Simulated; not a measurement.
[The picture that belongs here is missing.]

U⁶⁹⁺ (Z = 92, 23 electrons); electrons: [Ar] 3d4 6d1. Level of theory: scalar-relativistic Kohn-Sham, PBE, spin-unpolarised, spherical densities, point nucleus. Computed with the in-house radial solver.

```
Z 92
configuration [Ar] 3d4 6d1
relativity scalar-relativistic
functional pbe,pbe
spin unpolarised
nucleus point
c 137.035999084
```

The plot shows the electron density ρ(r) on a logarithmic scale.

Question: Read the plot.

Answer: The density falls from 2.6×10⁶ electrons/bohr³ at the inner end (r = 0.00055 bohr) to 0.001 at r = 1.30 bohr, a common measure of the size of an atom or ion. The highest occupied orbital, 6d (⟨r⟩ = 0.686 bohr, −1948 eV), is also the most diffuse and sets the fall-off far out: over the last part drawn ln ρ falls by 16 per bohr, against 2√(−2ε) = 24 for the pure exponential. The steps in the slope mark the shells; the radial density has its minima at 0.018, 0.087 and 0.35 bohr.

Cost: the run behind this needed 0.09 s of wall time on one thread (processor not recorded).
